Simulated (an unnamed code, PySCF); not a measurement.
# Timings for C3H6BClO: r²SCAN and more

C3H6BClO (SMILES ClC1CBOC1) has 12 atoms, and is taken here as neutral and with spin multiplicity 1.

Neighbour distances include: C–Cl 1.78 Å, C–O 1.41 Å, B–O 1.33 Å, C–C 1.53 to 1.54 Å. Single points, computed with the unnamed code. Hardware for each run: 2 threads of an Intel Xeon at 2.7 GHz.

| Method | Basis | Energy (hartree) | Wall time | Notes |
| --- | --- | --- | --- | --- |
| r²SCAN-D4 | def2-SVP (118 functions) | −677.78156 | 2.9 s | no search from other starts |
| HF | STO-3G (40 functions) | −668.59333 | 0.47 s |  |

No cost ratio is given, since the runs differ in settings.

Another geometry was used too. Neighbour distances include: C–Cl 1.79 Å, C–O 1.41 Å, B–O 1.33 Å, C–C 1.53 to 1.54 Å. NMR calculation with field gradients, run with PySCF 2.14.0 (with in-house routines). Settings: pcSseg-1 (139 functions); density fitting. Result: mean C shielding 124.2 ppm, mean H shielding 27.88 ppm, HOMO–LUMO gap 8.32 eV.

The r²SCAN-D4/def2-SVP run was launched with `dft run input.yaml --threads 2 --pin off --max-ram 4350MiB --events-out events.jsonl --progress --plain --runs-dir runs`.

Times are wall-clock times, each measured once on a host shared with other jobs, which makes it rough. The times of the unnamed code are those of a development build of December 2026. Unless noted, its times include a search for a lower state from other starts. The results hold for the settings shown, and need not be converged.
